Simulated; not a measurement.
# The cost of calculations on C6H5ClSi

C6H5ClSi (SMILES C#CC1=C[SiH2]C=C1Cl) has 13 atoms, and is taken here as neutral and with spin multiplicity 1. A run at the r²SCAN-D4/def2-SVP level (145 basis functions) took 3.6 s, on 2 threads of an Arm Neoverse V2. Every run below took under ten seconds.

Neighbour distances include: C–Cl 1.73 Å, Si–C 1.88 to 1.89 Å, C–C 1.20 to 1.47 Å, Si–H 1.46 Å. Single points, run with an electronic-structure code. Each run used 2 threads of an Arm Neoverse V2.

| Method | Basis | Energy (hartree) | HOMO–LUMO gap (eV) | Wall time | Notes |
| --- | --- | --- | --- | --- | --- |
| r²SCAN-D4 | def2-SVP (145 functions) | −980.63265 | 3.12 | 3.6 s | no search from other starts |
| HF | STO-3G (53 functions) | −967.39449 | – | 0.38 s |  |

No cost ratio is given, since the runs differ in settings.

The r²SCAN-D4/def2-SVP run was launched with `dft run input.yaml --threads 2 --pin off --max-ram 5220MiB --events-out events.jsonl --progress --plain --runs-dir runs`.

Times are wall-clock times, each measured once on a host shared with other jobs, which makes it rough. The times of the program are those of a development build of December 2026. Unless noted, its times include a search for a lower state from other starts. The results hold for the settings shown, and need not be converged.
